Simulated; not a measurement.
Timings for CH2BSi: PBE, CCSD(T) and more

CH2BSi has 5 atoms, and is taken here as neutral and with spin multiplicity 2. A run at the CCSD(T)/def2-TZVPP level (132 basis functions) finished in 20 s, on 2 threads of an Arm Neoverse V2. Every run below took under a minute.

Neighbour distances: Si–C 1.70 Å, B–Si 2.42 Å, B–C 1.36 Å, Si–H 1.49 Å. Single points, computed with an electronic-structure code. Settings: def2-TZVPP (132 functions); unrestricted. Each run used 2 threads of an Arm Neoverse V2.

Method     Energy (hartree)  Correlation energy (hartree)  Wall time  Notes
PBE-D4     −353.24320        –                             2.0 s
r²SCAN-D4  −353.41875        –                             4.3 s
B3LYP-D4   −353.51375        –                             2.3 s
PBE0-D4    −353.27525        –                             2.3 s
ωB97M-V    −353.42958        –                             8.0 s
CCSD(T)    −352.87850        −0.38029                      20 s       7 frozen orbitals

No ratio to PBE-D4 is drawn for the higher levels, because of different settings or searches for a lower state. ⟨S²⟩ of the unrestricted determinant reaches 0.93, against 0.75 for a pure spin state.

The CCSD(T) run was launched with:
    dft run in.yaml --threads 2 --pin off --events-out ev --progress --plain --max-ram 4352MiB

Times are wall-clock times, each measured once on a host shared with other jobs, which makes it rough. The program was a development build of December 2026, and later builds may differ in speed. Unless noted, its times include a search for a lower state from other starts. The results hold for the settings shown, and need not be converged.
